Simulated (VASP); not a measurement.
What PBE and r²SCAN cost for Mg3Fe

The system is a crystal of composition Mg3Fe. A relaxation of cell and atoms at the r²SCAN level (4 atoms, 9×6×5 k mesh) needed 65 min in VASP, with 1 MPI rank on an Intel Xeon.

Starting cell: 4 atoms, space group Pmm2, edges of 2.933, 4.670 and 5.149 Å, angles of 90°, 17.63 Å³ per atom. Relaxations of cell and atoms, run with VASP 6.6.1. Further output: populations. Settings: spin-polarised.

Method  Basis                 k mesh  Relaxed volume (Å³/atom)  Gap (eV)  Net moment (μB)  Wall time  Hardware                                          Notes
PBE+U   PAW (Fe, Mg), 600 eV  7×5×4   20.54                     none      3.04             12 min     1 MPI rank, Intel Xeon Platinum 8375C (Ice Lake)  U = 8 eV on Fe
r²SCAN  PAW (Fe, Mg), 660 eV  9×6×5   18.70                     none      2.65             65 min     1 MPI rank, Intel Xeon

No cost ratio is given, since the runs differ in hardware and settings. The time of r²SCAN includes a first relaxation with PBE, which took 13 min.

Each step of the r²SCAN run was launched with:
    mpirun -np 1 vasp_std > vasp.out

Times are wall-clock times, each measured once on a shared host, where other jobs can slow it. The results hold for the settings shown, and need not be converged.
